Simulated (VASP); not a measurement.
# How long does HSE06 take for Rb2LaFeF6?

The system is a crystal of composition Rb2LaFeF6. A run at the HSE06 level (10 atoms, 2×2×2 k mesh) took 43 min in VASP, with 1 MPI rank on an Intel Xeon.

Cell: 10 atoms, space group Fm-3m, edges of 6.206 Å, angles of 60°, 16.90 Å³ per atom. Single points with forces and stress, computed with VASP 6.6.1. Settings: no spin polarisation.
- PBE (plane waves to 600 eV with PAW (F, Fe, La, Rb_sv); 7×7×7 mesh): 28 min with 1 MPI rank on an Intel Xeon Platinum 8259CL (Cascade Lake); no gap, pressure 4.5 GPa, largest force 2.169 eV/Å
- HSE06 (plane waves to 520 eV with PAW (F, Fe, La, Rb_sv); 2×2×2 mesh; PRECFOCK = Fast; also fields on a grid): 43 min with 1 MPI rank on an Intel Xeon; no gap, pressure 3.3 GPa, largest force 1.828 eV/Å

No cost ratio is given, since the runs differ in hardware and settings. The forces show that the atoms are well away from equilibrium. The time of HSE06 includes a first step with PBE, which took 2.2 min.

Each step of the HSE06 run was launched with `mpirun -np 1 vasp_std > vasp.out`.

Each time is the wall time of a single run on a shared host, where other jobs can slow it. The 2×2×2 mesh is coarse, and a denser one would cost more. Results belong to these settings; their convergence is not shown here.
